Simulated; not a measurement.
# CH4LiN: results and run times by method

CH4LiN has 7 atoms, and is taken here as neutral and with spin multiplicity 1. A run at the r²SCAN-D4/def2-SVP level (57 basis functions) finished in 0.89 s, on 1 thread of an Intel Xeon Platinum 8375C (Ice Lake). Every run below took under ten seconds.

Neighbour distances: C–N 1.14 Å, Li–N 2.11 Å, C–H 1.06 Å, Li–H 1.41 Å. No bond of normal length joins CH2LiN, H and H, which come within 0.81 Å. Single points, run with an electronic-structure code. Each one ran with 1 thread of an Intel Xeon Platinum 8375C (Ice Lake).
- r²SCAN-D4 (def2-SVP, 57 functions; no search from other starts): 0.89 s; energy −102.53197 hartree, HOMO–LUMO gap 2.37 eV
- HF (STO-3G, 19 functions): 0.10 s; energy −100.68996 hartree

No ratio is drawn from the two times, since the runs differ in settings.

The r²SCAN-D4/def2-SVP run was launched with `dft run input.yaml --threads 1 --pin off --max-ram 2610MiB --events-out events.jsonl --progress --plain --runs-dir runs`.

Each time is the wall time of a single run on a shared host, where other jobs can slow it. The program was a development build of December 2026, and later builds may differ in speed. Unless noted, its times include a search for a lower state from other starts. Results belong to these settings; their convergence is not shown here.
